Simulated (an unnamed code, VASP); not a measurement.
Timings for Na10Br3Cl7: HSE06

The system is an interface cell of composition Na10Br3Cl7. A run at the HSE06 level (20 atoms, 4×4×1 k mesh) took 88 s in the unnamed code, on 7 threads of an Arm Neoverse V2.

Cell: 20 atoms, edges of 4.191, 4.191 and 28.067 Å, angles of 90°. Single point with forces, populations and analysis of states, run with the unnamed code. Settings: plane waves to 420 eV with PAW; a 4×4×1 k mesh; no spin polarisation. HSE06 took 88 s on 7 threads of an Arm Neoverse V2. Result: gap 5.56 eV, largest force 0.008 eV/Å.

The cell is the same as above. Single point with forces and stress, computed with VASP 6.6.1. Settings: plane waves to 400 eV with PAW (Br, Cl, Na_pv); a 6×6×1 k mesh; no spin polarisation; PBEsol with 1 MPI rank on an Intel Xeon (Emerald Rapids). Result: gap 4.19 eV, largest force 0.011 eV/Å.

The HSE06 run was launched with:
    dft run in.yaml --threads 7 --pin off --max-ram 13300MiB --runs-dir r --events-out ev --progress --plain

Times are wall-clock times, each measured once on a shared host, where other jobs can slow it. The times of the unnamed code are those of a development build of December 2026. Gaps lie between the cell's highest filled and lowest empty level on the k mesh. The results hold for the settings shown, and need not be converged.
